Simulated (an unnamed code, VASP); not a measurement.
# Pt2Ga3 at 3 levels of theory: results, times and hardware

The system is a crystal of composition Pt2Ga3.

Starting cell: 5 atoms, space group P-3m1, edges of 4.220, 4.220 and 5.170 Å, angles of 90°, 90° and 120°, 15.95 Å³ per atom. Relaxations of cell and atoms, run with the unnamed code. Further output: fields on a grid. Settings: a 12×12×8 k mesh; no spin polarisation.

| Method | Basis | Relaxed volume (Å³/atom) | Gap (eV) | Wall time | Hardware |
| --- | --- | --- | --- | --- | --- |
| PBE-D3(BJ) | PAW, 420 eV | 16.42 | none | 26 s | 4 threads, Intel Xeon 6975P-C (Granite Rapids) |
| r²SCAN | PAW, 500 eV | 16.36 | none | 8.1 min | 1 thread, Arm Neoverse V1 |

No ratio is drawn from the two times, since the runs differ in hardware and settings.

Another cell: 5 atoms, space group P-3m1, edges of 4.229, 4.229 and 5.181 Å, angles of 90°, 90° and 120°, 16.05 Å³ per atom. Single point with forces and stress, computed with VASP 6.6.1. Settings: plane waves to 400 eV with PAW (Ga_d, Pt); a 3×3×2 k mesh; no spin polarisation; PBE0 with 1 MPI rank on an Intel Xeon Platinum 8375C (Ice Lake). Result: no gap, pressure 3.3 GPa, largest force 0.288 eV/Å.

Each step of the PBE0 run was launched with `mpirun -np 1 vasp_std > vasp.out`.

Each time is the wall time of a single run on a host shared with other jobs, which makes it rough. The times of the unnamed code are those of a development build of December 2026. The 3×3×2 mesh is coarse, and a denser one would cost more. Results belong to these settings; their convergence is not shown here.
